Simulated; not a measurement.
# The cost of calculations on Ta11N20H

The system is a supercell of composition Ta11N20H with a charge of −4 per cell. A run at the HSE06 level (32 atoms, 1×1×1 shifted k mesh) finished in 25 s, on 8 threads of an Intel Xeon Platinum 8175M (Skylake), building on an earlier run. Every run below took under a minute.

Cell: 32 atoms, edges of 5.462, 10.924 and 10.235 Å, angles of 90°, 90° and 138.4°, 12.67 Å³ per atom. Single points with forces, computed with an electronic-structure code. Settings: a 1×1×1 shifted k mesh; no spin polarisation. Each one ran with 8 threads of an Intel Xeon Platinum 8175M (Skylake).

| Method | Basis | Gap (eV) | Largest force (eV/Å) | Wall time | Notes |
| --- | --- | --- | --- | --- | --- |
| PBEsol | PAW (an earlier set), 550 eV | 2.02 | 0.039 | 4.4 s |  |
| r²SCAN | PAW (an earlier set), 500 eV | 2.34 | 0.551 | 5.4 s |  |
| HSE06 | PAW (an earlier set), 420 eV | 3.14 | 0.615 | 25 s | started from an earlier run; also populations and analysis of states |

No ratio to PBEsol is drawn for r²SCAN or HSE06, since the runs differ in settings. At one k point in this cell, the results of HSE06 may be off.

The HSE06 run was launched with `dft run input.yaml --threads 8 --pin off --max-ram 19783MiB --backend cpu --events-out ev --progress --plain --runs-dir out`.

Times are wall-clock times, each measured once on a shared host, where other jobs can slow it. The program was a development build of December 2026, and later builds may differ in speed. Gaps lie between the cell's highest filled and lowest empty level on the k mesh. The 1×1×1 mesh is coarse, and a denser one would cost more. The results hold for the settings shown, and need not be converged.
